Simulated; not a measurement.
# C20H22N4: results and run times by method

C20H22N4 (SMILES Cn1cccc1-c1ccc(-c2ccc(-c3cccn3C)n2C)n1C) has 46 atoms, and is taken here as neutral and with spin multiplicity 1. A run at the RPA@PBE/def2-SVP level (446 basis functions) took 15 s, on one NVIDIA H100 GPU and 2 threads of an AMD EPYC 7R13 (Zen 3), building on an earlier run. Every run below took under a minute.

Neighbour distances: C–N 1.38 to 1.45 Å, C–C 1.39 to 1.46 Å, C–H 1.10 to 1.11 Å. Single points, computed with an electronic-structure code. Each one ran with one NVIDIA H100 GPU and 2 threads of an AMD EPYC 7R13 (Zen 3).

| Method | Basis | Energy (hartree) | Correlation energy (hartree) | HOMO–LUMO gap (eV) | Dipole (D) | Wall time | Notes |
| --- | --- | --- | --- | --- | --- | --- | --- |
| PBE-D4 | def2-TZVP (876 functions) | −993.51638 | – | 3.03 | 0.96 | 12 s | no search from other starts; density fitting; started from an earlier run; also forces |
| r²SCAN-D4 | def2-TZVP (876 functions) | −994.15949 | – | 3.24 | 0.97 | 14 s | no search from other starts; density fitting; started from an earlier run; also forces |
| HF | 6-31G (260 functions) | −987.49229 | – | 9.77 | – | 4.9 s | no search from other starts |
| B3LYP-D4 | 6-31G (260 functions) | −994.17957 | – | 4.43 | – | 6.5 s | no search from other starts |
| PBE0 | def2-TZVP (876 functions) | −993.53058 | – | – | 0.97 | 11 s | density fitting; also forces |
| MP2 | def2-SVP (446 functions) | −990.52979 | −3.35480 | – | – | 10 s | 24 frozen orbitals; no search from other starts; started from an earlier run |
| RPA@PBE | def2-SVP (446 functions) | −992.18629 | −5.18036 | – | – | 15 s | 24 frozen orbitals; no search from other starts; started from an earlier run |

No ratio to PBE-D4/def2-TZVP is drawn for the higher levels, because of different settings or a start from an earlier run.

Another geometry was used too. Neighbour distances: C–N 0.98 to 1.82 Å, C–C 1.00 to 1.83 Å, C–H 0.68 to 1.32 Å. No bond of normal length joins C20H19N4, H, H and H, which come within 1.44 Å. The geometry need not be a minimum. Single point, run with an electronic-structure code. Settings: cc-pVDZ (446 functions); no search from other starts; density fitting. PBE-QIDH (24 frozen orbitals) took 6.5 s on one NVIDIA H100 GPU and 2 threads of an AMD EPYC 7R13 (Zen 3). Result: energy −990.12749 hartree.

The RPA@PBE/def2-SVP run was launched with `dft run in.yaml --threads 2 --pin off --events-out ev --progress --plain --max-ram 22528MiB --backend cuda --devices 0, --max-vram 18GiB`.

Each time is the wall time of a single run on a shared host, where other jobs can slow it. Other jobs may have used the GPU too. The program was a development build of December 2026, and later builds may differ in speed. Unless noted, its times include a search for a lower state from other starts. The results hold for the settings shown, and need not be converged.
